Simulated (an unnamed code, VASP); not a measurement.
# Timings for TiTa: r²SCAN

The system is a crystal of composition TiTa. A relaxation of cell and atoms at the r²SCAN level (2 atoms, 14×14×12 k mesh) took 2.7 min in the unnamed code, on 1 thread of an Arm Neoverse V2.

Starting cell: 2 atoms, space group P4/mmm, edges of 3.136, 3.136 and 3.497 Å, angles of 90°, 17.20 Å³ per atom. Relaxation of cell and atoms, computed with the unnamed code. Settings: plane waves to 500 eV with PAW; a 14×14×12 k mesh; no spin polarisation. r²SCAN took 2.7 min on 1 thread of an Arm Neoverse V2. Result: relaxed volume 17.36 Å³/atom, no gap.

Starting cell: 2 atoms, space group P4/mmm, edges of 2.892, 2.892 and 4.241 Å, angles of 90°, 17.73 Å³ per atom. Relaxation of cell and atoms, computed with VASP 6.6.1. Settings: plane waves to 520 eV with PAW (Ta_pv, Ti_sv); a 7×7×5 k mesh; no spin polarisation; PBE. Result: relaxed volume 19.58 Å³/atom, no gap.

The r²SCAN run was launched with `dft run input.yaml --threads 1 --pin off --max-ram 2560MiB --backend cpu --events-out ev --progress --plain --runs-dir out`.

Times are wall-clock times, each measured once on a shared host, where other jobs can slow it. The unnamed code was a development build of December 2026, and later builds may differ in speed. Results belong to these settings; their convergence is not shown here.
